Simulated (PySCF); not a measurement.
# What WP04 and PBE0 cost for C5H3BF2O2S

C5H3BF2O2S (SMILES O=COc1ccc(B(F)F)s1) has 14 atoms, and is taken here as neutral and with spin multiplicity 1. An NMR calculation at the PBE0/pcSseg-1 level (209 basis functions) finished in 58 s in PySCF, on 1 thread of an Arm Neoverse N1. Every run below took under five minutes.

Neighbour distances include: C–S 1.73 Å, C–O 1.19 to 1.36 Å, B–F 1.32 Å, C–C 1.38 to 1.41 Å. NMR calculations, run with PySCF 2.14.0 (with in-house routines). Settings: density fitting. Hardware for each run: 1 thread of an Arm Neoverse N1.
- PBE0 (pcSseg-1, 209 functions; continuum solvent, chloroform): 58 s; mean C shielding 41.1 ppm, mean H shielding 23.40 ppm, HOMO–LUMO gap 5.43 eV
- WP04 (pcSseg-2, 445 functions): 3.9 min; mean C shielding 23.5 ppm, mean H shielding 24.08 ppm, HOMO–LUMO gap 4.42 eV

No cost ratio is given, since the runs differ in settings.

Each time is the wall time of a single run on a shared host, where other jobs can slow it. The results hold for the settings shown, and need not be converged.
